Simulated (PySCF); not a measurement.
Timings for C7H7ClO: ωB97X-D and B3LYP

C7H7ClO (SMILES Cc1cccc(Cl)c1O) has 16 atoms, and is taken here as neutral and with spin multiplicity 1. A run at the B3LYP/def2-SVP level (165 basis functions) finished in 12 s in PySCF, on 1 thread of an Arm Neoverse V1. Every run below took under a minute.

Neighbour distances include: C–Cl 1.75 Å, C–O 1.35 Å, C–C 1.38 to 1.50 Å, O–H 0.97 Å. NMR calculation with field gradients, computed with PySCF 2.14.0 (with in-house routines). Settings: pcSseg-1 (195 functions); density fitting; continuum solvent, tetrahydrofuran. ωB97X-D took 43 s on 1 thread of an Arm Neoverse V1. Result: mean C shielding 67.5 ppm, mean H shielding 26.62 ppm, HOMO–LUMO gap 9.79 eV.

The geometry is the same as above. Single point, run with PySCF 2.14.0 (with in-house routines). Settings: def2-SVP (165 functions); density fitting; continuum solvent, tetrahydrofuran. B3LYP took 12 s on 1 thread of an Arm Neoverse V1. Result: energy −806.01142 hartree, HOMO–LUMO gap 5.93 eV, dipole 0.56 D.

Each time is the wall time of a single run on a shared host, where other jobs can slow it. The results hold for the settings shown, and need not be converged.
